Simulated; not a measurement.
# The cost of calculations on C4H4ClFO

C4H4ClFO (SMILES C=C(F)OC=CCl) has 11 atoms, and is taken here as neutral and with spin multiplicity 1. A run at the r²SCAN-D4/def2-SVP level (122 basis functions) finished in 2.0 s, on 2 threads of an Intel Xeon at 2.7 GHz.

Neighbour distances include: C–Cl 1.72 Å, C–F 1.35 Å, C–O 1.34 to 1.36 Å, C–C 1.32 to 1.33 Å. Single points, computed with an electronic-structure code. Each one ran with 2 threads of an Intel Xeon at 2.7 GHz.
- r²SCAN-D4 (def2-SVP, 122 functions; no search from other starts): 2.0 s; energy −789.44197 hartree
- HF (STO-3G, 43 functions): 0.37 s; energy −778.31641 hartree

No cost ratio is given, since the runs differ in settings.

The r²SCAN-D4/def2-SVP run was launched with `dft run input.yaml --threads 2 --pin off --max-ram 4350MiB --events-out events.jsonl --progress --plain --runs-dir runs`.

Times are wall-clock times, each measured once on a shared host, where other jobs can slow it. The times of the program are those of a development build of December 2026. Unless noted, its times include a search for a lower state from other starts. The results hold for the settings shown, and need not be converged.
